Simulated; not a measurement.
The cost of calculations on FeCl2

FeCl2 has 3 atoms, and is taken here with a charge of +1 and with spin multiplicity 6, which need not be its ground state. A run at the CCSD(T)/def2-TZVPP level (148 basis functions) finished in 15 s, on 4 threads of an Arm Neoverse V2, building on an earlier run. Every run below took under a minute.

Neighbour distances: Fe–Cl 2.12 Å. Single points, computed with an electronic-structure code. Settings: unrestricted. Hardware for each run: 4 threads of an Arm Neoverse V2.

Method     Basis                       Energy (hartree)  Correlation energy (hartree)  Wall time  Notes
PBE-D4     def2-TZVP (119 functions)   −2183.29965       –                             1.1 s      no search from other starts; started from an earlier run
r²SCAN-D4  def2-TZVP (119 functions)   −2183.83061       –                             3.0 s      no search from other starts; started from an earlier run
PBE0-D4    def2-TZVP (119 functions)   −2183.36779       –                             2.6 s
CCSD(T)    def2-TZVPP (148 functions)  −2182.19865       −0.94508                      15 s       15 frozen orbitals; no search from other starts; started from an earlier run

No ratio to PBE-D4/def2-TZVP is drawn for r²SCAN-D4/def2-TZVP, PBE0-D4/def2-TZVP or CCSD(T)/def2-TZVPP, because of different settings or a start from an earlier run. The T1 diagnostic reaches 0.058, so coupled cluster is less dependable here than usual.

The CCSD(T)/def2-TZVPP run was launched with:
    dft run in.yaml --threads 4 --pin off --events-out ev --progress --plain --max-ram 3916MiB

Each time is the wall time of a single run on a shared host, where other jobs can slow it. The program was a development build of December 2026, and later builds may differ in speed. Unless noted, its times include a search for a lower state from other starts. The results hold for the settings shown, and need not be converged.
